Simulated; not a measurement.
# How long does r²SCAN take for SnSiNH7O?

SnSiNH7O has 11 atoms, and is taken here as neutral and with spin multiplicity 1. A run at the r²SCAN-D4/def2-SVP level (107 basis functions) needed 1.9 s, on 2 threads of an Arm Neoverse V2. Every run below took under ten seconds.

Neighbour distances include: Sn–N 2.12 Å, Si–N 1.72 Å, Sn–H 1.87 Å, Si–H 1.47 Å. No bond of normal length joins SnSiNH5 and H2O, which come within 2.57 Å. Single points, computed with an electronic-structure code. Each one ran with 2 threads of an Arm Neoverse V2.

| Method | Basis | Energy (hartree) | Wall time | Notes |
| --- | --- | --- | --- | --- |
| r²SCAN-D4 | def2-SVP (107 functions) | −637.77961 | 1.9 s | no search from other starts; core potential |
| HF | STO-3G (53 functions) | −6380.51356 | 0.40 s |  |

No cost ratio is given, since the runs differ in settings.

The r²SCAN-D4/def2-SVP run was launched with `dft run input.yaml --threads 2 --pin off --max-ram 4350MiB --events-out events.jsonl --progress --plain --runs-dir runs`.

Times are wall-clock times, each measured once on a shared host, where other jobs can slow it. The program was a development build of December 2026, and later builds may differ in speed. Unless noted, its times include a search for a lower state from other starts. Results belong to these settings; their convergence is not shown here.
